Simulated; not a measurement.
# How long does CCSD(T) take for C6H5FSi?

C6H5FSi (SMILES C#CC1=C[SiH](F)C=C1) has 13 atoms, and is taken here as neutral and with spin multiplicity 1. A run at the CCSD(T)/def2-SVP level (141 basis functions) needed 17 s, on 2 threads of an Intel Xeon 6975P-C (Granite Rapids). Every run below took under a minute.

Neighbour distances include: Si–F 1.63 Å, Si–C 1.87 Å, C–C 1.21 to 1.51 Å, Si–H 1.49 Å. Single points, computed with an electronic-structure code. Each one ran with 2 threads of an Intel Xeon 6975P-C (Granite Rapids).
- MP2 (def2-TZVPP, 329 functions; 12 frozen orbitals): 11 s; energy −619.88354 hartree, correlation energy −1.28207 hartree
- CCSD(T) (def2-SVP, 141 functions; 12 frozen orbitals): 17 s; energy −619.23804 hartree, correlation energy −1.12737 hartree

No ratio is drawn from the two times, since the runs differ in settings.

Another geometry was used too. Neighbour distances include: Si–F 1.62 Å, Si–C 1.88 to 1.89 Å, C–C 1.20 to 1.47 Å, Si–H 1.45 Å. Single point, computed with an electronic-structure code. Settings: def2-SVP (141 functions); no search from other starts. r²SCAN-D4 took 1.4 s on 2 threads of an Intel Xeon 6975P-C (Granite Rapids). Result: energy −620.38615 hartree, HOMO–LUMO gap 2.94 eV.

The CCSD(T)/def2-SVP run was launched with `dft run input.yaml --threads 2 --pin off --max-ram 5220MiB --events-out events.jsonl --progress --plain --runs-dir runs`.

Each time is the wall time of a single run on a host shared with other jobs, which makes it rough. The times of the program are those of a development build of December 2026. Unless noted, its times include a search for a lower state from other starts. Results belong to these settings; their convergence is not shown here.
